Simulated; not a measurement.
# The cost of calculations on C7H6Se

C7H6Se (SMILES C#Cc1c[se]cc1C) has 14 atoms, and is taken here as neutral and with spin multiplicity 1. A run at the r²SCAN-D4/def2-SVP level (160 basis functions) took 2.6 s, on 4 threads of an Arm Neoverse V1. Every run below took under ten seconds.

Neighbour distances: C–Se 1.85 to 1.86 Å, C–C 1.20 to 1.49 Å, C–H 1.05 to 1.09 Å. Single points, computed with an electronic-structure code. Hardware for each run: 4 threads of an Arm Neoverse V1.
- r²SCAN-D4 (def2-SVP, 160 functions; no search from other starts): 2.6 s; energy −2671.17062 hartree
- HF (STO-3G, 59 functions): 0.32 s; energy −2638.77537 hartree

No ratio is drawn from the two times, since the runs differ in settings.

The r²SCAN-D4/def2-SVP run was launched with `dft run input.yaml --threads 4 --pin off --max-ram 7830MiB --events-out events.jsonl --progress --plain --runs-dir runs`.

Each time is the wall time of a single run on a shared host, where other jobs can slow it. The program was a development build of December 2026, and later builds may differ in speed. Unless noted, its times include a search for a lower state from other starts. Results belong to these settings; their convergence is not shown here.
